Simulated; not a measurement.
# What HF and B3LYP cost for ZrH3O2Cl3

ZrH3O2Cl3 has 9 atoms, and is taken here as neutral and with spin multiplicity 1. A geometry optimisation at the B3LYP/def2-SVP level (128 basis functions) took 31 s, on 4 threads of an Arm Neoverse V1. Every run below took under a minute.

Neighbour distances at the start: Zr–Cl 2.37 Å, Zr–O 1.90 to 2.02 Å, Cl–H 1.34 Å, O–H 0.96 Å. No bond of normal length joins ZrH2O2Cl2 and HCl, which come within 2.20 Å. Geometry optimisation, computed with an electronic-structure code. Settings: def2-SVP (128 functions); core potential. B3LYP took 31 s on 4 threads of an Arm Neoverse V1. Result: energy −1579.72308 hartree, dipole 2.51 D.

Neighbour distances at the start: Zr–Cl 2.38 Å, Zr–O 1.89 to 2.02 Å, Cl–H 1.32 Å, O–H 0.94 Å. No bond of normal length joins ZrH2O2Cl2 and HCl, which come within 2.21 Å. Geometry optimisation, computed with an electronic-structure code. Settings: def2-SVP (128 functions); core potential. HF took 24 s on 2 threads of an Arm Neoverse V2. Result: energy −1576.26566 hartree, dipole 2.99 D.

The B3LYP run was launched with `dft run input.yaml --threads 4 --pin off --max-ram 5120MiB --backend cpu --events-out ev --progress --plain --runs-dir out`.

Each time is the wall time of a single run on a host shared with other jobs, which makes it rough. The times of the program are those of a development build of December 2026. Unless noted, its times include a search for a lower state from other starts. Results belong to these settings; their convergence is not shown here.
